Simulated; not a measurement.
The cost of calculations on C4H6ClGeN

C4H6ClGeN (SMILES Clc1c[nH]c[c]1[GeH3]) has 13 atoms, and is taken here as neutral and with spin multiplicity 1. A run at the CCSD(T)/def2-SVP level (150 basis functions) finished in 70 s, on 2 threads of an Arm Neoverse V2.

Neighbour distances include: Ge–C 1.94 Å, C–Cl 1.74 Å, C–N 1.37 Å, C–C 1.38 to 1.43 Å. Single points, computed with an electronic-structure code. Each one ran with 2 threads of an Arm Neoverse V2.

Method   Basis                       Energy (hartree)  Correlation energy (hartree)  Wall time  Notes
MP2      def2-TZVPP (329 functions)  −2745.63462       −1.29217                      18 s       19 frozen orbitals
CCSD(T)  def2-SVP (150 functions)    −2744.83185       −1.14117                      70 s       19 frozen orbitals

No cost ratio is given, since the runs differ in settings.

Another geometry was used too. Neighbour distances include: Ge–C 1.93 Å, C–Cl 1.71 Å, C–N 1.36 Å, C–C 1.37 to 1.41 Å. Single point, run with an electronic-structure code. Settings: def2-SVP (150 functions); no search from other starts. r²SCAN-D4 took 3.9 s on 2 threads of an Arm Neoverse V2. Result: energy −2747.25809 hartree, HOMO–LUMO gap 5.43 eV.

The CCSD(T)/def2-SVP run was launched with:
    dft run input.yaml --threads 2 --pin off --max-ram 5220MiB --events-out events.jsonl --progress --plain --runs-dir runs

Times are wall-clock times, each measured once on a shared host, where other jobs can slow it. The times of the program are those of a development build of December 2026. Unless noted, its times include a search for a lower state from other starts. Results belong to these settings; their convergence is not shown here.
